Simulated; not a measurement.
# The cost of calculations on Ge8AsH16

Ge8AsH16 has 25 atoms, and is taken here with a charge of +1 and with spin multiplicity 1. A run at the B3LYP-D4/6-31G level (275 basis functions) finished in 13 s, on 4 threads of an Intel Xeon 6975P-C (Granite Rapids).

Neighbour distances: Ge–As 2.46 to 2.47 Å, Ge–Ge 2.45 Å, As–H 1.53 Å, Ge–H 1.55 to 1.56 Å. Single points, computed with an electronic-structure code. Settings: no search from other starts. Hardware for each run: 4 threads of an Intel Xeon 6975P-C (Granite Rapids).
- PBE-D4 (def2-SVP, 368 functions; started from an earlier run): 5.5 s; energy −18856.20558 hartree, HOMO–LUMO gap 4.43 eV
- r²SCAN-D4 (def2-SVP, 368 functions; started from an earlier run; also forces): 15 s; energy −18859.03161 hartree, HOMO–LUMO gap 4.88 eV
- HF (6-31G, 275 functions): 12 s; energy −18843.19302 hartree, HOMO–LUMO gap 11.34 eV
- B3LYP-D4 (6-31G, 275 functions): 13 s; energy −18858.68220 hartree, HOMO–LUMO gap 5.74 eV

With matching settings and hardware, B3LYP-D4/6-31G took about 1.1 times as long as HF/6-31G.

The B3LYP-D4/6-31G run was launched with `dft run in.yaml --threads 4 --pin off --events-out ev --progress --plain --max-ram 6963MiB`.

Times are wall-clock times, each measured once on a host shared with other jobs, which makes it rough. The times of the program are those of a development build of December 2026. Results belong to these settings; their convergence is not shown here.
